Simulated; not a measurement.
# How long does r²SCAN take for BiTeBr?

The system is a crystal of composition BiTeBr. A relaxation of cell and atoms at the r²SCAN+rVV10 level (6 atoms, 6×6×6 k mesh) finished in 1.8 min, on 2 threads of an Arm Neoverse V1.

Starting cell: 6 atoms, space group R-3m, edges of 8.662 Å, angles of 35.9°, 33.27 Å³ per atom. Relaxation of cell and atoms, run with an electronic-structure code. Settings: plane waves to 500 eV with PAW; a 6×6×6 k mesh; no spin polarisation. r²SCAN+rVV10 took 1.8 min on 2 threads of an Arm Neoverse V1. Result: relaxed volume 33.90 Å³/atom, gap 0.71 eV.

Starting cell: 6 atoms, space group P1, edges of 8.638, 8.608 and 8.674 Å, angles of 36°, 35.3° and 35.9°, 32.80 Å³ per atom. Relaxation of cell and atoms, computed with an electronic-structure code. Settings: plane waves to 420 eV with PAW; a 4×4×4 k mesh; no spin polarisation. PBEsol took 6.4 min on 2 threads of an Arm Neoverse V1. Result: relaxed volume 35.41 Å³/atom, gap 1.07 eV.

The r²SCAN+rVV10 run was launched with `dft run input.yaml --threads 2 --pin off --max-ram 2211MiB --backend cpu --events-out ev --progress --plain --runs-dir out`.

Times are wall-clock times, each measured once on a shared host, where other jobs can slow it. The times of the program are those of a development build of December 2026. Gaps are read on the k mesh, which can miss the band edges. The results hold for the settings shown, and need not be converged.
